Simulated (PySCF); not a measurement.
# Timings for C4H14F2Si3: B97-D and CAM-B3LYP

C4H14F2Si3 (SMILES FCC([SiH3])C[SiH2]C(F)[SiH3]) has 23 atoms, and is taken here as neutral and with spin multiplicity 1. An NMR calculation at the CAM-B3LYP/6-31G* level (166 basis functions) needed 75 s in PySCF, on 1 thread of an Arm Neoverse N1. Every run below took under five minutes.

Neighbour distances include: Si–C 1.90 to 1.92 Å, C–F 1.38 to 1.41 Å, C–C 1.52 to 1.53 Å, Si–H 1.46 to 1.47 Å. NMR calculations, run with PySCF 2.14.0 (with in-house routines). Settings: 6-31G* (166 functions); density fitting. Each run used 1 thread of an Arm Neoverse N1.

| Method | Mean C shielding (ppm) | Mean H shielding (ppm) | HOMO–LUMO gap (eV) | Wall time |
| --- | --- | --- | --- | --- |
| B97-D | 140.9 | 28.76 | 6.41 | 78 s |
| CAM-B3LYP | 146.6 | 28.73 | 10.90 | 75 s |

With matching settings and hardware, CAM-B3LYP took about as long as B97-D.

Times are wall-clock times, each measured once on a shared host, where other jobs can slow it. Results belong to these settings; their convergence is not shown here.
